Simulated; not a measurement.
C3H7BO3 at 8 levels of theory: results, times and hardware

C3H7BO3 (SMILES C=CCOB(O)O) has 14 atoms, and is taken here as neutral and with spin multiplicity 1. A run at the CCSD(T)/def2-TZVPP level (315 basis functions) took 4.7 s, on one NVIDIA H100 GPU and 2 threads of an AMD EPYC 7R13 (Zen 3).

Neighbour distances include: C–O 1.42 Å, B–O 1.36 to 1.37 Å, C–C 1.32 to 1.49 Å, O–H 0.96 Å. Single points, run with an electronic-structure code. Hardware for each run: one NVIDIA H100 GPU and 2 threads of an AMD EPYC 7R13 (Zen 3).

Method     Basis                       Energy (hartree)  Correlation energy (hartree)  HOMO–LUMO gap (eV)  Dipole (D)  Wall time  Notes
PBE-D4     def2-TZVPP (315 functions)  −368.90919        –                             5.52                0.11        2.1 s      also forces
r²SCAN-D4  def2-TZVPP (315 functions)  −369.14555        –                             6.00                0.13        3.1 s      also forces
B3LYP-D4   def2-TZVPP (315 functions)  −369.36940        –                             7.25                0.15        3.8 s      also forces
PBE0-D4    def2-TZVPP (315 functions)  −368.92925        –                             7.73                –           3.1 s
ωB97X-V    def2-TZVPP (315 functions)  −369.22474        –                             12.28               –           3.7 s
B2PLYP     def2-TZVPP (315 functions)  −369.06799        –                             –                   –           3.0 s      7 frozen orbitals
MP2        def2-QZVPP (609 functions)  −368.66215        −1.39116                      –                   –           4.5 s      7 frozen orbitals
CCSD(T)    def2-TZVPP (315 functions)  −368.63637        −1.38259                      –                   –           4.7 s      7 frozen orbitals

No ratio to PBE-D4/def2-TZVPP is drawn for the higher levels, because of different settings or a GPU on a shared host.

The CCSD(T)/def2-TZVPP run was launched with:
    dft run in.yaml --threads 2 --pin off --events-out ev --progress --plain --max-ram 22528MiB --backend cuda --devices 0, --max-vram 18GiB

Each time is the wall time of a single run on a host shared with other jobs, which makes it rough. Other jobs may have used the GPU too. The program was a development build of December 2026, and later builds may differ in speed. Unless noted, its times include a search for a lower state from other starts. Results belong to these settings; their convergence is not shown here.
